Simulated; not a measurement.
What PBE and CCSD(T) cost for CH3MgO

CH3MgO has 6 atoms, and is taken here with a charge of +1 and with spin multiplicity 1. A run at the CCSD(T)/def2-TZVPP level (136 basis functions) took 19 s, on 2 threads of an Intel Xeon Platinum 8259CL (Cascade Lake).

Neighbour distances include: Mg–C 2.25 Å, C–O 1.27 Å, Mg–H 1.66 Å, O–H 0.98 Å. Single points, computed with an electronic-structure code. Settings: def2-TZVPP (136 functions). Each run used 2 threads of an Intel Xeon Platinum 8259CL (Cascade Lake).

Method     Energy (hartree)  Correlation energy (hartree)  HOMO–LUMO gap (eV)  Wall time  Notes
PBE-D4     −314.66686        –                             –                   2.3 s
r²SCAN-D4  −314.83101        –                             –                   2.3 s
B3LYP-D4   −314.95339        –                             –                   2.0 s
PBE0-D4    −314.68758        –                             3.66                1.8 s
ωB97M-V    −314.87110        –                             –                   6.5 s
CCSD(T)    −314.45309        −0.61916                      –                   19 s       3 frozen orbitals

With matching settings and hardware, r²SCAN-D4 took about as long as PBE-D4, ωB97M-V about 2.8 times as long and CCSD(T) about 8.0 times as long.

The CCSD(T) run was launched with:
    dft run in.yaml --threads 2 --pin off --events-out ev --progress --plain --max-ram 4352MiB

Each time is the wall time of a single run on a host shared with other jobs, which makes it rough. The times of the program are those of a development build of December 2026. Unless noted, its times include a search for a lower state from other starts. The results hold for the settings shown, and need not be converged.
